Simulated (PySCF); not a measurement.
# C3LaN3S3 at 4 levels of theory: results, times and hardware

C3LaN3S3 has 10 atoms, and is taken here as neutral and with spin multiplicity 1. A run at the B3LYP level (171 basis functions) finished in 9.6 s in PySCF, on 4 threads of an Arm Neoverse V2, building on an earlier run.

Neighbour distances: La–N 2.33 Å, C–S 1.59 Å, C–N 1.22 Å. Single points with forces, run with PySCF 2.14.0. Settings: La lcecp-1-SVP with ECP46, N def2-SVP, C def2-SVP, S def2-SVP (171 functions); density fitting; started from an earlier run. Each one ran with 4 threads of an Arm Neoverse V2.

| Method | Energy (hartree) | HOMO–LUMO gap (eV) | Wall time |
| --- | --- | --- | --- |
| BP86 | −1504.53242 | 2.77 | 7.1 s |
| B3LYP | −1504.38442 | 3.74 | 9.6 s |
| CAM-B3LYP | −1504.17077 | 6.13 | 14 s |
| TPSSh | −1504.39852 | 3.50 | 14 s |

No ratio to BP86 is drawn for B3LYP, CAM-B3LYP or TPSSh, because of a start from an earlier run.

The B3LYP run was launched with `OMP_NUM_THREADS=4 python run.py`.

Times are wall-clock times, each measured once on a host shared with other jobs, which makes it rough. The results hold for the settings shown, and need not be converged.
